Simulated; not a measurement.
# C5H3NSe at 3 levels of theory: results, times and hardware

C5H3NSe (SMILES C#Cc1ncc[se]1) has 10 atoms, and is taken here as neutral and with spin multiplicity 1. A run at the CCSD(T)/def2-SVP level (131 basis functions) took 20 s, on 4 threads of an Arm Neoverse V2. Every run below took under a minute.

Neighbour distances: C–Se 1.85 to 1.91 Å, C–N 1.31 to 1.36 Å, C–C 1.22 to 1.41 Å, C–H 1.07 to 1.09 Å. Single points, run with an electronic-structure code. Hardware for each run: 4 threads of an Arm Neoverse V2.
- MP2 (def2-TZVPP, 276 functions; 15 frozen orbitals): 6.0 s; energy −2646.61154 hartree, correlation energy −1.24497 hartree
- CCSD(T) (def2-SVP, 131 functions; 15 frozen orbitals): 20 s; energy −2645.89525 hartree, correlation energy −1.10440 hartree

No ratio is drawn from the two times, since the runs differ in settings.

Another geometry was used too. Neighbour distances: C–Se 1.85 to 1.93 Å, C–N 1.28 to 1.34 Å, C–C 1.20 to 1.40 Å, C–H 1.05 to 1.08 Å. Single point, run with an electronic-structure code. Settings: def2-SVP (131 functions); no search from other starts. r²SCAN-D4 took 1.6 s on 4 threads of an Arm Neoverse V2. Result: energy −2647.93028 hartree.

The CCSD(T)/def2-SVP run was launched with `dft run input.yaml --threads 4 --pin off --max-ram 7830MiB --events-out events.jsonl --progress --plain --runs-dir runs`.

Times are wall-clock times, each measured once on a shared host, where other jobs can slow it. The times of the program are those of a development build of December 2026. Unless noted, its times include a search for a lower state from other starts. Results belong to these settings; their convergence is not shown here.
